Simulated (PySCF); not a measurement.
# What CAM-B3LYP and PBE0 cost for C7H10

C7H10 (SMILES C=CC=CC(=C)C) has 17 atoms, and is taken here as neutral and with spin multiplicity 1. An NMR calculation at the PBE0/pcSseg-1 level (169 basis functions) took 18 s in PySCF, on 1 thread of an Intel Xeon Platinum 8375C (Ice Lake). Every run below took under a minute.

Neighbour distances: C–C 1.34 to 1.50 Å, C–H 1.09 to 1.10 Å. TDDFT calculation with polarisability, computed with PySCF 2.14.0 (with in-house routines). Settings: def2-SVPD (220 functions); density fitting; continuum solvent, dichloromethane. CAM-B3LYP (6 singlets) took 29 s on 1 thread of an Intel Xeon Platinum 8375C (Ice Lake). Result: lowest singlet excitation 4.65 eV, HOMO–LUMO gap 7.03 eV.

The geometry is the same as above. NMR calculation, computed with PySCF 2.14.0 (with in-house routines). Settings: pcSseg-1 (169 functions); density fitting; continuum solvent, dichloromethane. PBE0 took 18 s on 1 thread of an Intel Xeon Platinum 8375C (Ice Lake). Result: mean C shielding 62.8 ppm, mean H shielding 26.49 ppm, HOMO–LUMO gap 4.85 eV.

Times are wall-clock times, each measured once on a shared host, where other jobs can slow it. The results hold for the settings shown, and need not be converged.
